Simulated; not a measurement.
# The cost of calculations on C2H3Se

C2H3Se (SMILES C=[C][SeH]) has 6 atoms, and is taken here as neutral and with spin multiplicity 2. A run at the r²SCAN-D4/def2-SVP level (75 basis functions) took 9.1 s, on 1 thread of an AMD EPYC (Zen 3). Every run below took under ten seconds.

Neighbour distances: C–Se 1.83 Å, C–C 1.30 Å, Se–H 1.46 Å, C–H 1.08 to 1.09 Å. Single points, run with an electronic-structure code. Settings: unrestricted. Each one ran with 1 thread of an AMD EPYC (Zen 3).
- r²SCAN-D4 (def2-SVP, 75 functions; no search from other starts): 9.1 s; energy −2479.05960 hartree
- HF (STO-3G, 31 functions): 1.8 s; energy −2449.99815 hartree

No cost ratio is given, since the runs differ in settings. ⟨S²⟩ of the unrestricted determinant reaches 1.10, against 0.75 for a pure spin state.

The r²SCAN-D4/def2-SVP run was launched with `dft run input.yaml --threads 1 --pin off --max-ram 2610MiB --events-out events.jsonl --progress --plain --runs-dir runs`.

Times are wall-clock times, each measured once on a host shared with other jobs, which makes it rough. The program was a development build of December 2026, and later builds may differ in speed. Unless noted, its times include a search for a lower state from other starts. Results belong to these settings; their convergence is not shown here.
